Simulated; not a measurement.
# Timings for SnAsPH5: r²SCAN, CCSD(T) and more

SnAsPH5 (SMILES [PH2][SnH][AsH2]) has 8 atoms, and is taken here as neutral and with spin multiplicity 2. A run at the CCSD(T)/def2-SVP level (101 basis functions) needed 30 s, on 2 threads of an Arm Neoverse V2. Every run below took under a minute.

Neighbour distances include: Sn–As 2.68 Å, Sn–P 2.58 Å, Sn–H 1.76 Å, As–H 1.53 Å. Single points, computed with an electronic-structure code. Settings: unrestricted; core potential. Hardware for each run: 2 threads of an Arm Neoverse V2.

| Method | Basis | Energy (hartree) | Correlation energy (hartree) | Dipole (D) | Wall time | Notes |
| --- | --- | --- | --- | --- | --- | --- |
| PBE0 | def2-TZVPD (198 functions) | −2794.13680 | – | 1.29 | 11 s | also forces |
| MP2 | def2-TZVPP (210 functions) | −2791.94709 | −0.74138 | – | 8.1 s | 18 frozen orbitals |
| CCSD(T) | def2-SVP (101 functions) | −2791.31998 | −0.52119 | – | 30 s | 18 frozen orbitals |

No ratio to PBE0/def2-TZVPD is drawn for MP2/def2-TZVPP or CCSD(T)/def2-SVP, since the runs differ in settings.

Another geometry was used too. Neighbour distances include: Sn–As 2.75 Å, Sn–P 2.57 Å, Sn–H 1.78 Å, As–H 1.51 Å. Single point, run with an electronic-structure code. Settings: def2-SVP (101 functions); unrestricted; no search from other starts; core potential. r²SCAN-D4 took 3.6 s on 2 threads of an Arm Neoverse V2. Result: energy −2794.15145 hartree.

The CCSD(T)/def2-SVP run was launched with `dft run input.yaml --threads 2 --pin off --max-ram 4350MiB --events-out events.jsonl --progress --plain --runs-dir runs`.

Times are wall-clock times, each measured once on a shared host, where other jobs can slow it. The program was a development build of December 2026, and later builds may differ in speed. Unless noted, its times include a search for a lower state from other starts. The results hold for the settings shown, and need not be converged.
